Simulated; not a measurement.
# Si2PH7O: results and run times by method

Si2PH7O has 11 atoms, and is taken here as neutral and with spin multiplicity 1. A run at the CCSD(T)/def2-TZVPP level (255 basis functions) took 52 s, on 8 threads of an Arm Neoverse V2. Every run below took under a minute.

Neighbour distances: Si–P 2.25 Å, Si–O 1.63 Å, P–H 1.42 Å, Si–H 1.48 to 1.49 Å. The geometry need not be a minimum. Single points, run with an electronic-structure code. Hardware for each run: 8 threads of an Arm Neoverse V2.

| Method | Basis | Energy (hartree) | Correlation energy (hartree) | HOMO–LUMO gap (eV) | Wall time | Notes |
| --- | --- | --- | --- | --- | --- | --- |
| LDA | def2-TZVPP (255 functions) | −995.73291 | – | – | 0.80 s |  |
| PBE-D4 | def2-TZVPP (255 functions) | −999.36724 | – | – | 1.1 s |  |
| B97M-V | def2-TZVPP (255 functions) | −999.66044 | – | – | 4.5 s |  |
| r²SCAN-D4 | def2-TZVPP (255 functions) | −999.79981 | – | – | 2.1 s |  |
| B3LYP-D4 | def2-TZVPP (255 functions) | −1000.00218 | – | – | 1.4 s |  |
| PBE0-D4 | def2-TZVPP (255 functions) | −999.46196 | – | 7.47 | 1.6 s |  |
| ωB97M-V | def2-TZVPP (255 functions) | −999.81318 | – | – | 4.2 s |  |
| B2PLYP | def2-TZVPP (255 functions) | −999.49836 | – | – | 2.8 s | 16 frozen orbitals |
| MP2 | def2-QZVPP (477 functions) | −998.43187 | −0.69259 | – | 9.0 s | 16 frozen orbitals |
| RPA@PBE | def2-TZVPP (255 functions) | −998.79403 | −1.15101 | – | 2.5 s | 16 frozen orbitals |
| CCSD(T) | def2-TZVPP (255 functions) | −998.43381 | −0.72729 | – | 52 s | 16 frozen orbitals |

With matching settings and hardware, B2PLYP/def2-TZVPP took about 2.5 times as long as PBE-D4/def2-TZVPP, RPA@PBE/def2-TZVPP about 2.2 times and CCSD(T)/def2-TZVPP about 47 times. No ratio to PBE-D4/def2-TZVPP is drawn for MP2/def2-QZVPP, since the runs differ in settings.

The CCSD(T)/def2-TZVPP run was launched with `dft run in.yaml --threads 8 --pin off --events-out ev --progress --plain --max-ram 19148MiB`.

Times are wall-clock times, each measured once on a host shared with other jobs, which makes it rough. The program was a development build of December 2026, and later builds may differ in speed. Unless noted, its times include a search for a lower state from other starts. The results hold for the settings shown, and need not be converged.
